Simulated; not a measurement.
# How long does CCSD(T) take for C5H9NOSi?

C5H9NOSi (SMILES N#CC1COCC1[SiH3]) has 17 atoms, and is taken here as neutral and with spin multiplicity 1. A run at the CCSD(T)/def2-SVP level (161 basis functions) took 81 s, on 2 threads of an Arm Neoverse V2. Every run below took under five minutes.

Neighbour distances include: Si–C 1.91 Å, C–O 1.41 to 1.42 Å, C–N 1.17 Å, C–C 1.46 to 1.57 Å. Single points, run with an electronic-structure code. Hardware for each run: 2 threads of an Arm Neoverse V2.

| Method | Basis | Energy (hartree) | Correlation energy (hartree) | Wall time | Notes |
| --- | --- | --- | --- | --- | --- |
| MP2 | def2-TZVPP (385 functions) | −614.29417 | −1.37164 | 20 s | 12 frozen orbitals |
| CCSD(T) | def2-SVP (161 functions) | −613.67721 | −1.22510 | 81 s | 12 frozen orbitals |

No ratio is drawn from the two times, since the runs differ in settings.

Another geometry was used too. Neighbour distances include: Si–C 1.92 Å, C–O 1.41 Å, C–N 1.14 Å, C–C 1.44 to 1.55 Å. Single point, computed with an electronic-structure code. Settings: def2-SVP (161 functions); no search from other starts. r²SCAN-D4 took 3.9 s on 2 threads of an Arm Neoverse V2. Result: energy −614.82456 hartree, HOMO–LUMO gap 6.22 eV.

The CCSD(T)/def2-SVP run was launched with `dft run input.yaml --threads 2 --pin off --max-ram 5220MiB --events-out events.jsonl --progress --plain --runs-dir runs`.

Times are wall-clock times, each measured once on a shared host, where other jobs can slow it. The times of the program are those of a development build of December 2026. Unless noted, its times include a search for a lower state from other starts. Results belong to these settings; their convergence is not shown here.
